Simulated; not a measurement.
The cost of calculations on C4H10N

C4H10N (SMILES C=CCC[NH3+]) has 15 atoms, and is taken here with a charge of +1 and with spin multiplicity 1. A run at the CCSD(T)/def2-SVP level (120 basis functions) needed 21 s, on 2 threads of an Intel Xeon at 2.7 GHz.

Neighbour distances: C–N 1.51 Å, C–C 1.34 to 1.53 Å, N–H 1.03 to 1.04 Å, C–H 1.09 to 1.10 Å. Single points, computed with an electronic-structure code. Hardware for each run: 2 threads of an Intel Xeon at 2.7 GHz.

Method   Basis                       Energy (hartree)  Correlation energy (hartree)  HOMO–LUMO gap (eV)  Wall time  Notes
PBE0     def2-SVPD (180 functions)   −212.53399        –                             7.48                6.9 s      also forces
MP2      def2-TZVPP (295 functions)  −212.47186        −0.88630                      –                   15 s       5 frozen orbitals
CCSD(T)  def2-SVP (120 functions)    −212.16528        −0.81546                      –                   21 s       5 frozen orbitals

No ratio to PBE0/def2-SVPD is drawn for MP2/def2-TZVPP or CCSD(T)/def2-SVP, since the runs differ in settings.

Another geometry was used too. Neighbour distances: C–N 1.49 Å, C–C 1.32 to 1.52 Å, N–H 1.03 to 1.04 Å, C–H 1.08 to 1.09 Å. Single point, run with an electronic-structure code. Settings: def2-SVP (120 functions); no search from other starts. r²SCAN-D4 took 2.5 s on 2 threads of an Intel Xeon at 2.7 GHz. Result: energy −212.63773 hartree.

The CCSD(T)/def2-SVP run was launched with:
    dft run input.yaml --threads 2 --pin off --max-ram 4350MiB --events-out events.jsonl --progress --plain --runs-dir runs

Times are wall-clock times, each measured once on a shared host, where other jobs can slow it. The times of the program are those of a development build of December 2026. Unless noted, its times include a search for a lower state from other starts. The results hold for the settings shown, and need not be converged.
